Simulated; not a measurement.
# What PBEsol and r²SCAN cost for LuTe3

The system is a periodic cell of composition LuTe3. A run at the r²SCAN level (32 atoms, 3×3×2 shifted k mesh) took 57 s, on 8 threads of an Arm Neoverse V2. Every run below took under a minute.

Cell: 32 atoms, space group Cmcm, edges of 8.667, 9.579 and 13.165 Å, angles of 85.7°, 80.5° and 63.1°, 30.04 Å³ per atom. Single point with forces, stress and fields on a grid, run with an electronic-structure code. Settings: plane waves to 500 eV with PAW; a 3×3×2 shifted k mesh; no spin polarisation. r²SCAN took 57 s on 8 threads of an Arm Neoverse V2. Result: no gap, pressure 0.0 GPa, largest force 0.032 eV/Å.

Another cell: 32 atoms, space group Cmcm, edges of 8.573, 9.462 and 12.768 Å, angles of 85.6°, 80.3° and 63.1°, 28.45 Å³ per atom. Single point with forces and stress, computed with an electronic-structure code. Settings: plane waves to 420 eV with PAW; a 3×3×2 shifted k mesh; no spin polarisation. PBEsol took 9.0 s on 8 threads of an AMD EPYC 9R45 (Zen 5). Result: no gap, pressure 0.0 GPa, largest force 0.036 eV/Å.

The r²SCAN run was launched with `dft run input.yaml --threads 8 --pin off --max-ram 14336MiB --backend cpu --events-out ev --progress --plain --runs-dir out`.

Times are wall-clock times, each measured once on a host shared with other jobs, which makes it rough. The program was a development build of December 2026, and later builds may differ in speed. The results hold for the settings shown, and need not be converged.
